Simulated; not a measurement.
# Timings for Sn36Se35F: PBE, HSE06 and more

The system is a supercell of composition Sn36Se35F with a charge of +1 per cell. A run at the HSE06 level (72 atoms, 1×1×1 shifted k mesh) finished in 70 s, on one NVIDIA H100 GPU and 4 threads of an AMD EPYC 7R13 (Zen 3), building on an earlier run. Every run below took under five minutes.

Cell: 72 atoms, edges of 11.812, 12.624 and 13.676 Å, angles of 90°, 28.32 Å³ per atom. Single points with forces, run with an electronic-structure code. Settings: no spin polarisation. Hardware for each run: one NVIDIA H100 GPU and 4 threads of an AMD EPYC 7R13 (Zen 3).

| Method | Basis | k mesh | Gap (eV) | Largest force (eV/Å) | Wall time | Notes |
| --- | --- | --- | --- | --- | --- | --- |
| PBE | PAW (an earlier set), 420 eV | 2×2×2 shifted | 1.15 | 0.055 | 23 s | started from an earlier run; also populations and analysis of states |
| r²SCAN | PAW (an earlier set), 500 eV | 1×1×1 shifted | 1.46 | 0.290 | 11 s |  |
| HSE06 | PAW (an earlier set), 420 eV | 1×1×1 shifted | 1.72 | 0.302 | 70 s | started from an earlier run; also populations and analysis of states |

No ratio to PBE is drawn for r²SCAN or HSE06, since the runs differ in settings.

Each time is the wall time of a single run on a host shared with other jobs, which makes it rough. Other jobs may have used the GPU too. The times of the program are those of a development build of December 2026. Gaps lie between the cell's highest filled and lowest empty level on the k mesh. Results belong to these settings; their convergence is not shown here.
